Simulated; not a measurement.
# What PBE and MP2 cost for K8

K8 has 8 atoms, and is taken here as neutral and with spin multiplicity 1. A run at the MP2/def2-TZVP level (264 basis functions) needed 39 s, on 4 threads of an Arm Neoverse N1, building on an earlier run.

Neighbour distances: K–K 4.22 to 4.74 Å. Single points, computed with an electronic-structure code. Settings: def2-TZVP (264 functions); no search from other starts; started from an earlier run. Hardware for each run: 4 threads of an Arm Neoverse N1.

| Method | Energy (hartree) | Correlation energy (hartree) | HOMO–LUMO gap (eV) | Dipole (D) | Wall time | Notes |
| --- | --- | --- | --- | --- | --- | --- |
| PBE | −4797.66526 | – | 0.37 | 0.58 | 19 s | also forces |
| r²SCAN | −4799.07992 | – | 0.44 | – | 44 s |  |
| PBE0 | −4798.03707 | – | 1.00 | – | 36 s |  |
| r²SCAN0 | −4799.09533 | – | 1.02 | – | 61 s |  |
| PBE-QIDH | −4797.23941 | – | – | – | 62 s | 40 frozen orbitals |
| MP2 | −4794.60597 | −1.38355 | – | – | 39 s | 40 frozen orbitals |

No ratio to PBE is drawn for the higher levels, since the runs differ in settings.

The MP2 run was launched with `dft run in.yaml --threads 4 --pin off --events-out ev --progress --plain --max-ram 8704MiB`.

Times are wall-clock times, each measured once on a shared host, where other jobs can slow it. The program was a development build of December 2026, and later builds may differ in speed. The results hold for the settings shown, and need not be converged.
